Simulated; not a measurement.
# CH6AlFGeO: results and run times by method

CH6AlFGeO (SMILES [CH3][Al]([F])[O][GeH3]) has 11 atoms, and is taken here as neutral and with spin multiplicity 1. A run at the CCSD(T)/def2-TZVPP level (267 basis functions) took 6.0 min, on 4 threads of an Arm Neoverse V1. Every run below took under ten minutes.

Neighbour distances include: Ge–O 1.77 Å, Al–F 1.65 Å, Al–O 1.68 Å, Al–C 1.93 Å. Single points, run with an electronic-structure code. Each one ran with 4 threads of an Arm Neoverse V1.

| Method | Basis | Energy (hartree) | Correlation energy (hartree) | HOMO–LUMO gap (eV) | Dipole (D) | Wall time | Notes |
| --- | --- | --- | --- | --- | --- | --- | --- |
| PBE-D4 | def2-TZVPP (267 functions) | −2535.79287 | – | 5.95 | 1.26 | 3.2 s | also forces |
| r²SCAN-D4 | def2-TZVPP (267 functions) | −2536.34654 | – | 6.72 | 1.26 | 7.0 s | also forces |
| B3LYP-D4 | def2-TZVPP (267 functions) | −2536.57200 | – | 7.75 | 1.27 | 7.0 s | also forces |
| PBE0-D4 | def2-TZVPP (267 functions) | −2535.88021 | – | 8.27 | – | 4.3 s |  |
| ωB97X-V | def2-TZVPP (267 functions) | −2536.18195 | – | 12.61 | – | 11 s |  |
| B2PLYP | def2-TZVPP (267 functions) | −2535.86241 | – | – | – | 7.5 s | 17 frozen orbitals |
| MP2 | def2-QZVPP (510 functions) | −2534.61103 | −1.32498 | – | – | 33 s | 17 frozen orbitals |
| CCSD(T) | def2-TZVPP (267 functions) | −2534.28822 | −1.06300 | – | – | 6.0 min | 17 frozen orbitals |

At the same numerical settings on the same kind of machine, r²SCAN-D4/def2-TZVPP took about 2.2 times as long as PBE-D4/def2-TZVPP, and B3LYP-D4/def2-TZVPP about 2.2 times. No ratio to PBE-D4/def2-TZVPP is drawn for the other higher levels, since the runs differ in settings.

The CCSD(T)/def2-TZVPP run was launched with `dft run in.yaml --threads 4 --pin off --events-out ev --progress --plain --max-ram 10444MiB`.

Times are wall-clock times, each measured once on a shared host, where other jobs can slow it. The times of the program are those of a development build of December 2026. Unless noted, its times include a search for a lower state from other starts. The results hold for the settings shown, and need not be converged.
